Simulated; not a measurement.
# The cost of calculations on NH3

NH3 has 4 atoms, and is taken here with a charge of −1 and with spin multiplicity 4, which need not be its ground state. A run at the CCSDT(Q)/aug-cc-pVDZ level (50 basis functions) needed 49 s, on 1 thread of an Intel Xeon at 2.8 GHz.

Neighbour distances: N–H 1.02 Å. Single points, run with an electronic-structure code. Each run used 1 thread of an Intel Xeon at 2.8 GHz.

| Method | Basis | Energy (hartree) | Correlation energy (hartree) | Wall time | Notes |
| --- | --- | --- | --- | --- | --- |
| PBE | aug-cc-pVDZ (50 functions) | −56.25096 | – | 3.2 s | unrestricted |
| r²SCAN | aug-cc-pVDZ (50 functions) | −56.28892 | – | 7.0 s | unrestricted |
| HF | aug-cc-pVDZ (50 functions) | −55.98709 | – | 0.91 s | unrestricted |
| B3LYP | aug-cc-pVDZ (50 functions) | −56.32348 | – | 3.8 s | unrestricted |
| PBE0 | aug-cc-pVDZ (50 functions) | −56.25679 | – | 3.8 s | unrestricted |
| ωB97M-V | aug-cc-pVDZ (50 functions) | −56.26797 | – | 13 s | unrestricted |
| B2PLYP | aug-cc-pVDZ (50 functions) | −56.25520 | – | 14 s | 1 frozen orbital; unrestricted |
| MP2 | def2-TZVP (49 functions) | −56.06047 | −0.19064 | 1.2 s | 1 frozen orbital; unrestricted |
| RPA@PBE | aug-cc-pVDZ (50 functions) | −56.27658 | −0.30077 | 7.5 s | 1 frozen orbital; unrestricted |
| CCSD(T) | aug-cc-pVDZ (50 functions) | −56.17293 | −0.18977 | 15 s | 1 frozen orbital; restricted open-shell |
| CCSDT(Q) | aug-cc-pVDZ (50 functions) | −56.17372 | −0.18662 | 49 s | 1 frozen orbital; unrestricted |

No ratio to PBE/aug-cc-pVDZ is drawn for the higher levels, because of different settings or searches for a lower state. The highest filled level lies above zero in at least one run, where the extra charge is then held only by the finite basis.

The CCSDT(Q)/aug-cc-pVDZ run was launched with `dft run in.yaml --threads 1 --pin off --events-out ev --progress --plain --max-ram 2393MiB`.

Times are wall-clock times, each measured once on a shared host, where other jobs can slow it. The program was a development build of December 2026, and later builds may differ in speed. Unless noted, its times include a search for a lower state from other starts. The results hold for the settings shown, and need not be converged.
